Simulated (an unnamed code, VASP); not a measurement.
# The cost of calculations on HfH2

The system is a crystal of composition HfH2. A run at the HSE06 level (3 atoms, 5×5×5 k mesh) finished in 31 s in the unnamed code, on 2 threads of an AMD EPYC 7R43 (Zen 3).

Cell: 3 atoms, space group I4/mmm, edges of 3.287 Å, angles of 116.1°, 116.1° and 96.9°, 8.79 Å³ per atom. Single points with forces and stress, run with the unnamed code. Settings: no spin polarisation.

| Method | Basis | k mesh | Gap (eV) | Pressure (GPa) | Wall time | Hardware | Notes |
| --- | --- | --- | --- | --- | --- | --- | --- |
| PBE | PAW, 420 eV | 8×8×8 | none | −0.6 | 2.9 s | 1 thread, Arm Neoverse V1 |  |
| PBEsol | PAW, 420 eV | 8×8×8 | none | −5.1 | 2.2 s | 1 thread, Arm Neoverse V1 |  |
| r²SCAN | PAW, 500 eV | 8×8×8 | none | −3.0 | 2.4 s | 1 thread, Intel Xeon Platinum 8488C (Sapphire Rapids) |  |
| HSE06 | PAW, 420 eV | 5×5×5 | none | −2.6 | 31 s | 2 threads, AMD EPYC 7R43 (Zen 3) | also DOS, Bader charges, populations and fields on a grid |

No ratio to PBE is drawn for r²SCAN or HSE06, since the runs differ in hardware and settings.

The starting cell is the same as above. Relaxations of cell and atoms, run with VASP 6.6.1. Settings: no spin polarisation.

| Method | Basis | k mesh | Relaxed volume (Å³/atom) | Gap (eV) |
| --- | --- | --- | --- | --- |
| PBE | PAW (H, Hf_pv), 520 eV | 11×11×11 | 8.71 | none |
| r²SCAN | PAW (H, Hf_pv), 600 eV | 16×16×16 | 8.57 | none |

The HSE06 run was launched with `dft run input.yaml --threads 2 --pin off --max-ram 5120MiB --backend cpu --events-out ev --progress --plain --runs-dir out`.

Each time is the wall time of a single run on a shared host, where other jobs can slow it. The times of the unnamed code are those of a development build of December 2026. The 5×5×5 mesh is coarse, and a denser one would cost more. The results hold for the settings shown, and need not be converged.
